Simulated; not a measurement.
# What PBE and CCSD(T) cost for Li8

Li8 has 8 atoms, and is taken here with a charge of −1 and with spin multiplicity 2. A run at the CCSD(T)/def2-TZVPD level (136 basis functions) finished in 3.3 min, on 4 threads of an Arm Neoverse N1, building on an earlier run. Every run below took under five minutes.

Neighbour distances: Li–Li 2.45 to 3.05 Å. Single points, computed with an electronic-structure code. Settings: def2-TZVPD (136 functions); unrestricted. Each run used 4 threads of an Arm Neoverse N1.

| Method | Energy (hartree) | Correlation energy (hartree) | Wall time | Notes |
| --- | --- | --- | --- | --- |
| PBE | −59.99126 | – | 6.0 s | no search from other starts; started from an earlier run |
| r²SCAN | −60.12202 | – | 27 s | no search from other starts; started from an earlier run |
| PBE0 | −60.01933 | – | 34 s |  |
| CCSD(T) | −59.99158 | −0.42911 | 3.3 min | no frozen orbitals; no search from other starts; started from an earlier run |

No ratio to PBE is drawn for r²SCAN, PBE0 or CCSD(T), because of different settings or a start from an earlier run. The highest filled level lies above zero in at least one run, where the extra charge is then held only by the finite basis. ⟨S²⟩ of the unrestricted determinant reaches 1.99, against 0.75 for a pure spin state. The T1 diagnostic reaches 0.086, so coupled cluster is less dependable here than usual.

The CCSD(T) run was launched with `dft run in.yaml --threads 4 --pin off --events-out ev --progress --plain --max-ram 3916MiB`.

Each time is the wall time of a single run on a host shared with other jobs, which makes it rough. The program was a development build of December 2026, and later builds may differ in speed. Unless noted, its times include a search for a lower state from other starts. The results hold for the settings shown, and need not be converged.
